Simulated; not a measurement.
Timings for ZrH2ClF3: PBE and B3LYP

ZrH2ClF3 has 7 atoms, and is taken here as neutral and with spin multiplicity 1. A geometry optimisation at the B3LYP-D4/def2-SVP level (101 basis functions) finished in 2.0 min, on 2 threads of an Arm Neoverse V1.

Neighbour distances at the start: Zr–F 1.90 Å, Zr–H 1.85 Å, Cl–H 1.34 Å. No bond of normal length joins ZrHF3 and HCl, which come within 1.86 Å. Geometry optimisation, computed with an electronic-structure code. Settings: def2-SVP (101 functions); core potential. B3LYP-D4 took 2.0 min on 2 threads of an Arm Neoverse V1. Result: energy −807.95538 hartree, dipole 0.91 D.

Neighbour distances at the start: Zr–F 1.90 Å, Zr–H 2.02 Å, Cl–H 1.32 Å. No bond of normal length joins ZrHF3 and HCl, which come within 1.92 Å. Geometry optimisation, run with an electronic-structure code. Settings: def2-SVP (101 functions); core potential. PBE-D4 took 64 s on 2 threads of an Arm Neoverse V1. Result: energy −807.46230 hartree, dipole 0.98 D.

The B3LYP-D4 run was launched with:
    dft run input.yaml --threads 2 --pin off --max-ram 3072MiB --backend cpu --events-out ev --progress --plain --runs-dir out

Times are wall-clock times, each measured once on a host shared with other jobs, which makes it rough. The times of the program are those of a development build of December 2026. Unless noted, its times include a search for a lower state from other starts. The results hold for the settings shown, and need not be converged.
